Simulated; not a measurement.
# CdSi16N24 at 2 levels of theory: results, times and hardware

The system is a supercell of composition CdSi16N24 with a charge of −1 per cell. A run at the r²SCAN level (41 atoms, 1×1×1 shifted k mesh) took 28 s, on 7 threads of an Arm Neoverse V2.

Starting cell: 41 atoms, edges of 7.625, 7.625 and 8.731 Å, angles of 90°, 90° and 120°, 10.72 Å³ per atom. Relaxation of the atoms, computed with an electronic-structure code. Further output: populations. Settings: plane waves to 420 eV with PAW; a 1×1×1 shifted k mesh; spin-polarised; symmetry off. PBEsol took 67 s on 7 threads of an Arm Neoverse V2. Result: gap 0.06 eV, net moment 5.00 μB.

Cell: 41 atoms, edges of 7.625, 7.625 and 8.731 Å, angles of 90°, 90° and 120°, 10.72 Å³ per atom. Its atoms' positions may differ from those above. Single point with forces, populations and analysis of states, run with an electronic-structure code. Settings: plane waves to 500 eV with PAW; a 1×1×1 shifted k mesh; spin-polarised; symmetry off. r²SCAN took 28 s on 7 threads of an Arm Neoverse V2. Result: gap 0.46 eV, largest force 0.430 eV/Å, net moment 1.00 μB.

The r²SCAN run was launched with `dft run in.yaml --threads 7 --pin off --max-ram 13300MiB --runs-dir r --events-out ev --progress --plain`.

Each time is the wall time of a single run on a shared host, where other jobs can slow it. The program was a development build of December 2026, and later builds may differ in speed. With spin, its times can include a search for a lower state. Gaps lie between the cell's highest filled and lowest empty level on the k mesh. The 1×1×1 mesh is coarse, and a denser one would cost more. Results belong to these settings; their convergence is not shown here.
